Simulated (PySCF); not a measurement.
# Timings for MoNH3F6: PBE, CCSD(T) and more

MoNH3F6 has 11 atoms, and is taken here as neutral and with spin multiplicity 1. A run at the CCSD(T)/def2-SVP level (144 basis functions) needed 11 min in PySCF, on 2 threads of an Intel Xeon Platinum 8488C (Sapphire Rapids).

Neighbour distances: Mo–F 1.82 to 2.44 Å, Mo–N 2.06 Å, F–H 1.01 Å, N–H 1.01 Å. The geometry comes from a search for a transition state. Single points, run with PySCF 2.14.0. Settings: density fitting; core potential. Each one ran with 2 threads of an Intel Xeon Platinum 8488C (Sapphire Rapids).

| Method | Basis | Energy (hartree) | Correlation energy (hartree) | HOMO–LUMO gap (eV) | Dipole (D) | Wall time | Notes |
| --- | --- | --- | --- | --- | --- | --- | --- |
| PBE-D4 | def2-TZVPP (315 functions) | −723.76979 | – | 2.33 | 3.20 | 42 s |  |
| SVWN5 | def2-TZVPP (315 functions) | −720.04143 | – | 2.30 | 3.31 | 32 s |  |
| r²SCAN-D4 | def2-TZVPP (315 functions) | −724.12662 | – | 2.60 | 3.33 | 65 s |  |
| B3LYP-D4 | def2-TZVPP (315 functions) | −724.35867 | – | 4.02 | 3.44 | 28 s |  |
| PBE0-D4 | def2-TZVPP (315 functions) | −723.67413 | – | 4.51 | 3.45 | 27 s |  |
| ωB97M-V | def2-TZVPP (315 functions) | −724.04660 | – | 9.06 | 3.43 | 2.6 min |  |
| PBE-QIDH | def2-TZVPP (315 functions) | −723.51355 | – | – | – | 33 s | 7 frozen orbitals |
| MP2 | def2-TZVPP (315 functions) | −723.08490 | −2.36821 | – | – | 12 s | 7 frozen orbitals |
| CCSD(T) | def2-SVP (144 functions) | −721.64189 | −1.80347 | – | – | 11 min | 7 frozen orbitals |

At the same numerical settings on the same kind of machine, ωB97M-V/def2-TZVPP took about 3.7 times as long as PBE-D4/def2-TZVPP, PBE-QIDH/def2-TZVPP about 0.79 times and MP2/def2-TZVPP about 0.29 times. A ratio under one can come from fewer iterations or a quieter host. No ratio to PBE-D4/def2-TZVPP is drawn for CCSD(T)/def2-SVP, since the runs differ in settings.

The CCSD(T)/def2-SVP run was launched with `python input.py`.

Times are wall-clock times, each measured once on a host shared with other jobs, which makes it rough. Results belong to these settings; their convergence is not shown here.
